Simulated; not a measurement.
Timings for C4H6CuN: BLYP, CCSD(T) and more

C4H6CuN has 12 atoms, and is taken here as neutral and with spin multiplicity 1. A run at the CCSD(T)/def2-SVP level (131 basis functions) took 23 s, on 4 threads of an Arm Neoverse V1, building on an earlier run. Every run below took under a minute.

Neighbour distances: Cu–C 1.82 to 1.90 Å, C–N 1.18 to 1.41 Å, C–C 1.35 Å, C–H 1.10 to 1.11 Å. Single points, run with an electronic-structure code. Settings: no search from other starts. Hardware for each run: 4 threads of an Arm Neoverse V1.

Method     Basis                      Energy (hartree)  Correlation energy (hartree)  HOMO–LUMO gap (eV)  Wall time  Notes
BLYP-D4    def2-TZVP (236 functions)  −1851.38584       –                             2.97                3.2 s      started from an earlier run
revPBE-D4  def2-TZVP (236 functions)  −1851.21790       –                             2.95                3.0 s      started from an earlier run
r²SCAN-D4  def2-TZVP (236 functions)  −1851.20693       –                             3.21                7.0 s      started from an earlier run
HF         STO-3G (49 functions)      −1827.03291       –                             6.39                0.50 s
PBE0-D4    def2-TZVP (236 functions)  −1850.83735       –                             4.89                6.0 s      started from an earlier run
ωB97X-V    def2-TZVP (236 functions)  −1851.10747       –                             9.39                12 s       started from an earlier run
MP2        def2-TZVP (236 functions)  −1849.65204       −1.30626                      –                   4.4 s      14 frozen orbitals; started from an earlier run
CCSD(T)    def2-SVP (131 functions)   −1848.96598       −1.08414                      –                   23 s       14 frozen orbitals; started from an earlier run

No ratio to BLYP-D4/def2-TZVP is drawn for the higher levels, because of different settings or a start from an earlier run.

The CCSD(T)/def2-SVP run was launched with:
    dft run in.yaml --threads 4 --pin off --events-out ev --progress --plain --max-ram 4787MiB

Times are wall-clock times, each measured once on a host shared with other jobs, which makes it rough. The program was a development build of December 2026, and later builds may differ in speed. Results belong to these settings; their convergence is not shown here.
